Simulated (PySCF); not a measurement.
# How long does PBE0 take for C8H9N?

C8H9N (SMILES C=NC1C2C=CC1C=C2) has 18 atoms, and is taken here as neutral and with spin multiplicity 1. A TDDFT calculation at the PBE0/def2-SVPD level (252 basis functions) finished in 43 s in PySCF, on 1 thread of an Arm Neoverse V2. Every run below took under five minutes.

Neighbour distances: C–N 1.25 to 1.42 Å, C–C 1.32 to 1.55 Å, C–H 1.07 to 1.10 Å. TDDFT calculation with polarisability, run with PySCF 2.14.0 (with in-house routines). Settings: def2-SVPD (252 functions); density fitting. PBE0 (6 singlets and 2 triplets) took 43 s on 1 thread of an Arm Neoverse V2. Result: lowest singlet excitation 4.48 eV, HOMO–LUMO gap 5.73 eV.

Neighbour distances: C–N 1.25 to 1.42 Å, C–C 1.32 to 1.55 Å, C–H 1.07 to 1.10 Å. NMR calculation, run with PySCF 2.14.0 (with in-house routines). Settings: IGLO-II (252 functions); density fitting. KT2 took 62 s on 1 thread of an Arm Neoverse V1. Result: mean C shielding 74.9 ppm, mean H shielding 26.24 ppm, HOMO–LUMO gap 3.64 eV.

Each time is the wall time of a single run on a host shared with other jobs, which makes it rough. Results belong to these settings; their convergence is not shown here.
